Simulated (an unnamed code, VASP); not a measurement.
# The cost of calculations on Li16Nb16AgO48

The system is a supercell of composition Li16Nb16AgO48 with a charge of −1 per cell. A run at the HSE06 level (81 atoms, 1×1×1 k mesh) took 6.1 min in the unnamed code, on 8 threads of an AMD EPYC 7R43 (Zen 3), building on an earlier run.

Cell: 81 atoms, edges of 11.101 Å, angles of 55.7°, 10.76 Å³ per atom. Single points with forces, run with the unnamed code. Settings: spin-polarised; total moment held. Each run used 8 threads of an AMD EPYC 7R43 (Zen 3).
- PBE (plane waves to 420 eV with PAW (an earlier set); 2×2×2 shifted mesh; started from an earlier run; also populations, field gradients and analysis of states): 3.2 min; no gap, largest force 0.270 eV/Å, net moment 2.00 μB
- r²SCAN (plane waves to 500 eV with PAW (an earlier set); 1×1×1 mesh): 46 s; gap 0.37 eV, largest force 0.188 eV/Å, net moment 2.00 μB
- HSE06 (plane waves to 420 eV with PAW (an earlier set); 1×1×1 mesh; started from an earlier run; also populations, field gradients and analysis of states): 6.1 min; gap 0.76 eV, largest force 0.541 eV/Å, net moment 2.00 μB

No ratio to PBE is drawn for r²SCAN or HSE06, since the runs differ in settings. At one k point in this cell, the results of HSE06 may be off.

Cell: 81 atoms, edges of 11.101 Å, angles of 55.7°, 10.76 Å³ per atom. Its atoms' positions may differ from those above. Single point with forces, stress and fields on a grid, computed with VASP 6.6.1. Settings: plane waves to 720 eV with PAW (Ag, Li_sv, Nb_sv, O); a 1×1×1 k mesh; no spin polarisation; r²SCAN. Result: largest force 0.165 eV/Å.

The HSE06 run was launched with `dft run input.yaml --threads 8 --pin off --max-ram 18841MiB --backend cpu --events-out ev --progress --plain --runs-dir out`.

Each time is the wall time of a single run on a host shared with other jobs, which makes it rough. The times of the unnamed code are those of a development build of December 2026. With spin, its times can include a search for a lower state. Gaps lie between the cell's highest filled and lowest empty level on the k mesh. The 1×1×1 mesh is coarse, and a denser one would cost more. The results hold for the settings shown, and need not be converged.
